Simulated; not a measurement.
# HfOs at 2 levels of theory: results, times and hardware

The system is a crystal of composition HfOs. A relaxation of cell and atoms at the r²SCAN level (4 atoms, 4×4×4 k mesh) needed 30 s, on 1 thread of an Arm Neoverse V1. Every run below took under a minute.

Starting cell: 4 atoms, space group Fd-3m, edges of 4.638 Å, angles of 60°, 17.63 Å³ per atom. Relaxations of cell and atoms, computed with an electronic-structure code. Settings: a 4×4×4 k mesh; no spin polarisation.

| Method | Basis | Relaxed volume (Å³/atom) | Gap (eV) | Wall time | Hardware |
| --- | --- | --- | --- | --- | --- |
| PBE | PAW, 420 eV | 17.08 | none | 10 s | 1 thread, Intel Xeon Platinum 8375C (Ice Lake) |
| r²SCAN | PAW, 500 eV | 16.74 | none | 30 s | 1 thread, Arm Neoverse V1 |

No ratio is drawn from the two times, since the runs differ in hardware and settings.

The r²SCAN run was launched with `dft run input.yaml --threads 1 --pin off --max-ram 3072MiB --backend cpu --events-out ev --progress --plain --runs-dir out`.

Times are wall-clock times, each measured once on a shared host, where other jobs can slow it. The times of the program are those of a development build of December 2026. Results belong to these settings; their convergence is not shown here.
